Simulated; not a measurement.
# How long does CCSD(T) take for C4H9F2In?

C4H9F2In (SMILES C[C](C)(C)[In]([F])[F]) has 16 atoms, and is taken here as neutral and with spin multiplicity 1. A run at the CCSD(T)/def2-SVP level (155 basis functions) took 61 s, on 4 threads of an AMD EPYC 7R43 (Zen 3). Every run below took under five minutes.

Neighbour distances: In–F 1.95 Å, In–C 2.18 Å, C–C 1.52 Å, C–H 1.09 to 1.10 Å. Single points, run with an electronic-structure code. Settings: core potential. Hardware for each run: 4 threads of an AMD EPYC 7R43 (Zen 3).

| Method | Basis | Energy (hartree) | Correlation energy (hartree) | HOMO–LUMO gap (eV) | Dipole (D) | Wall time | Notes |
| --- | --- | --- | --- | --- | --- | --- | --- |
| LDA | def2-TZVPP (362 functions) | −544.79338 | – | 4.12 | – | 3.0 s |  |
| revPBE-D4 | def2-TZVPP (362 functions) | −547.84895 | – | 4.26 | – | 4.5 s |  |
| B97M-V | def2-TZVPP (362 functions) | −547.81586 | – | 4.51 | – | 18 s |  |
| r²SCAN-D4 | def2-TZVPP (362 functions) | −547.77520 | – | 4.65 | 5.40 | 9.5 s | also forces |
| HSE06-D4 | def2-TZVPP (362 functions) | −547.48160 | – | 5.48 | – | 8.5 s |  |
| PBE0-D4 | def2-TZVPP (362 functions) | −547.50174 | – | 6.25 | – | 7.5 s |  |
| r²SCANh-D4 | def2-TZVPP (362 functions) | −547.74328 | – | 5.41 | – | 11 s |  |
| PBE-QIDH | def2-TZVPP (362 functions) | −547.24567 | – | – | – | 17 s | 10 frozen orbitals |
| MP2 | def2-TZVPP (362 functions) | −546.50111 | −1.50024 | – | – | 12 s | 10 frozen orbitals |
| RPA@PBE | def2-TZVPP (362 functions) | −547.23984 | −2.33488 | – | – | 18 s | 10 frozen orbitals |
| CCSD(T) | def2-SVP (155 functions) | −545.69738 | −1.13229 | – | – | 61 s | 10 frozen orbitals |

With matching settings and hardware, PBE-QIDH/def2-TZVPP took about 5.8 times as long as LDA/def2-TZVPP, MP2/def2-TZVPP about 3.9 times and RPA@PBE/def2-TZVPP about 5.9 times. No ratio to LDA/def2-TZVPP is drawn for r²SCAN-D4/def2-TZVPP or CCSD(T)/def2-SVP, since the runs differ in settings.

The CCSD(T)/def2-SVP run was launched with `dft run in.yaml --threads 4 --pin off --events-out ev --progress --plain --max-ram 11315MiB`.

Each time is the wall time of a single run on a shared host, where other jobs can slow it. The times of the program are those of a development build of December 2026. Unless noted, its times include a search for a lower state from other starts. Results belong to these settings; their convergence is not shown here.
